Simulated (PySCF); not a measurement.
What B97-2 and PBE0 cost for C8H22B2Se2

C8H22B2Se2 has 34 atoms, and is taken here as neutral and with spin multiplicity 1. An NMR calculation at the PBE0/pcSseg-1 level (362 basis functions) finished in 2.7 min in PySCF, on 1 thread of an Intel Xeon Gold 6455B.

Neighbour distances include: C–Se 1.96 to 2.06 Å, B–Se 2.17 to 2.18 Å, C–C 1.51 Å, B–C 1.56 Å. No bond of normal length joins C4H11BSe and C4H11BSe, which come within 2.51 Å. NMR calculations, run with PySCF 2.14.0 (with in-house routines). Settings: density fitting. Each one ran with 1 thread of an Intel Xeon Gold 6455B.

Method  Basis                     Mean C shielding (ppm)  Mean H shielding (ppm)  HOMO–LUMO gap (eV)  Wall time
B97-2   pcSseg-0 (184 functions)  153.6                   31.24                   6.85                52 s
PBE0    pcSseg-1 (362 functions)  146.1                   29.71                   6.93                2.7 min

No ratio is drawn from the two times, since the runs differ in settings.

Each time is the wall time of a single run on a host shared with other jobs, which makes it rough. The results hold for the settings shown, and need not be converged.
